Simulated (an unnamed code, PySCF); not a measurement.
# What CCSD(T) cost for C4H4F

C4H4F (SMILES Cc1[cH+]c1F) has 9 atoms, and is taken here with a charge of +1 and with spin multiplicity 1. A run at the CCSD(T)/def2-SVP level (90 basis functions) needed 6.0 s in the unnamed code, on 1 thread of an Intel Xeon Platinum 8488C (Sapphire Rapids).

Neighbour distances: C–F 1.26 Å, C–C 1.35 to 1.45 Å, C–H 1.09 to 1.10 Å. Single points, run with the unnamed code. Each one ran with 1 thread of an Intel Xeon Platinum 8488C (Sapphire Rapids).

| Method | Basis | Energy (hartree) | Correlation energy (hartree) | HOMO–LUMO gap (eV) | Wall time | Notes |
| --- | --- | --- | --- | --- | --- | --- |
| PBE0 | def2-TZVPD (224 functions) | −254.11626 | – | 8.73 | 8.1 s | also forces |
| MP2 | def2-TZVPP (211 functions) | −253.83658 | −0.83694 | – | 4.8 s | 5 frozen orbitals |
| CCSD(T) | def2-SVP (90 functions) | −253.43300 | −0.73364 | – | 6.0 s | 5 frozen orbitals |

No ratio to PBE0/def2-TZVPD is drawn for MP2/def2-TZVPP or CCSD(T)/def2-SVP, since the runs differ in settings.

Another geometry was used too. Neighbour distances: C–F 1.26 Å, C–C 1.37 to 1.43 Å, C–H 1.07 to 1.10 Å. Single points with forces, computed with PySCF 2.14.0. Hardware for each run: 1 thread of an Intel Xeon at 2.5 GHz (Skylake/Cascade Lake).

| Method | Basis | Energy (hartree) | HOMO–LUMO gap (eV) |
| --- | --- | --- | --- |
| PBE | 6-311G** (114 functions) | −254.06636 | 5.88 |
| HF | cc-pVTZ (206 functions) | −252.98555 | 16.04 |
| PBE0 | cc-pVTZ (206 functions) | −254.10478 | 8.56 |

No ratio to PBE/6-311G** is drawn for PBE0/cc-pVTZ, since the runs differ in settings.

The CCSD(T)/def2-SVP run was launched with `dft run input.yaml --threads 1 --pin off --max-ram 2610MiB --events-out events.jsonl --progress --plain --runs-dir runs`.

Each time is the wall time of a single run on a shared host, where other jobs can slow it. The times of the unnamed code are those of a development build of December 2026. Unless noted, its times include a search for a lower state from other starts. Results belong to these settings; their convergence is not shown here.
